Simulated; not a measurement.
Timings for C2H5GeNa: HF and r²SCAN

C2H5GeNa has 9 atoms, and is taken here as neutral and with spin multiplicity 1. A run at the r²SCAN-D4/def2-SVP level (100 basis functions) finished in 4.2 s, on 2 threads of an Intel Xeon at 2.5 GHz (Skylake/Cascade Lake). Every run below took under ten seconds.

Neighbour distances include: Na–Ge 2.80 Å, Ge–C 1.98 Å, Na–C 2.75 to 2.76 Å, C–C 1.52 Å. Single points, computed with an electronic-structure code. Hardware for each run: 2 threads of an Intel Xeon at 2.5 GHz (Skylake/Cascade Lake).

Method     Basis                     Energy (hartree)  Wall time  Notes
r²SCAN-D4  def2-SVP (100 functions)  −2317.91689       4.2 s      no search from other starts
HF         STO-3G (42 functions)     −2289.11508       0.66 s

No ratio is drawn from the two times, since the runs differ in settings.

The r²SCAN-D4/def2-SVP run was launched with:
    dft run input.yaml --threads 2 --pin off --max-ram 4350MiB --events-out events.jsonl --progress --plain --runs-dir runs

Times are wall-clock times, each measured once on a host shared with other jobs, which makes it rough. The times of the program are those of a development build of December 2026. Unless noted, its times include a search for a lower state from other starts. The results hold for the settings shown, and need not be converged.
